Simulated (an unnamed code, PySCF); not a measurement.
# CH5BrOSi at 12 levels of theory: results, times and hardware

CH5BrOSi (SMILES C[SiH](O)Br) has 9 atoms, and is taken here as neutral and with spin multiplicity 1. A run at the CCSD(T)/def2-TZVPP level (222 basis functions) needed 32 s in the unnamed code, on 4 threads of an AMD EPYC 9R45 (Zen 5).

Neighbour distances include: Si–Br 2.24 Å, Si–O 1.64 Å, Si–C 1.85 Å, Si–H 1.48 Å. Single points, run with the unnamed code. Each run used 4 threads of an AMD EPYC 9R45 (Zen 5).

| Method | Basis | Energy (hartree) | Correlation energy (hartree) | HOMO–LUMO gap (eV) | Dipole (D) | Wall time | Notes |
| --- | --- | --- | --- | --- | --- | --- | --- |
| LDA | def2-TZVPP (222 functions) | −2974.51033 | – | 6.50 | – | 0.50 s |  |
| revPBE-D4 | def2-TZVPP (222 functions) | −2979.85712 | – | 6.62 | – | 0.70 s |  |
| B97M-V | def2-TZVPP (222 functions) | −2979.60408 | – | 7.27 | – | 2.5 s |  |
| r²SCAN-D4 | def2-TZVPP (222 functions) | −2980.06219 | – | 7.45 | 2.03 | 1.4 s | also forces |
| HSE06-D4 | def2-TZVPP (222 functions) | −2979.60906 | – | 7.98 | – | 1.1 s |  |
| PBE0-D4 | def2-TZVPP (222 functions) | −2979.61756 | – | 8.75 | – | 1.1 s |  |
| r²SCAN0-D4 | def2-TZVPP (222 functions) | −2980.04478 | – | 9.32 | – | 1.6 s |  |
| B2PLYP | def2-TZVPP (222 functions) | −2979.57189 | – | – | – | 1.6 s | 16 frozen orbitals |
| MP2 | def2-QZVPP (423 functions) | −2978.41352 | −1.17549 | – | – | 6.0 s | 16 frozen orbitals |
| RPA@PBE | def2-TZVPP (222 functions) | −2978.42000 | −1.29801 | – | – | 1.6 s | 16 frozen orbitals |
| CCSD(T) | def2-TZVPP (222 functions) | −2978.05051 | −0.87679 | – | – | 32 s | 16 frozen orbitals |

At the same numerical settings on the same kind of machine, B2PLYP/def2-TZVPP took about 0.66 times as long as B97M-V/def2-TZVPP, RPA@PBE/def2-TZVPP about 0.62 times and CCSD(T)/def2-TZVPP about 13 times. A ratio under one can come from fewer iterations or a quieter host. No ratio to B97M-V/def2-TZVPP is drawn for MP2/def2-QZVPP, since the runs differ in settings.

Neighbour distances include: Si–Br 2.24 Å, Si–O 1.64 Å, Si–C 1.85 Å, Si–H 1.48 Å. Single point, computed with PySCF 2.14.0. Settings: aug-pc-1 (154 functions), G₀W₀@B3LYP. Result: HOMO–LUMO gap 10.74 eV.

The GW gap is that between quasiparticle levels.

The CCSD(T)/def2-TZVPP run was launched with `dft run in.yaml --threads 4 --pin off --events-out ev --progress --plain --max-ram 10444MiB`.

Each time is the wall time of a single run on a host shared with other jobs, which makes it rough. The times of the unnamed code are those of a development build of December 2026. Unless noted, its times include a search for a lower state from other starts. Results belong to these settings; their convergence is not shown here.
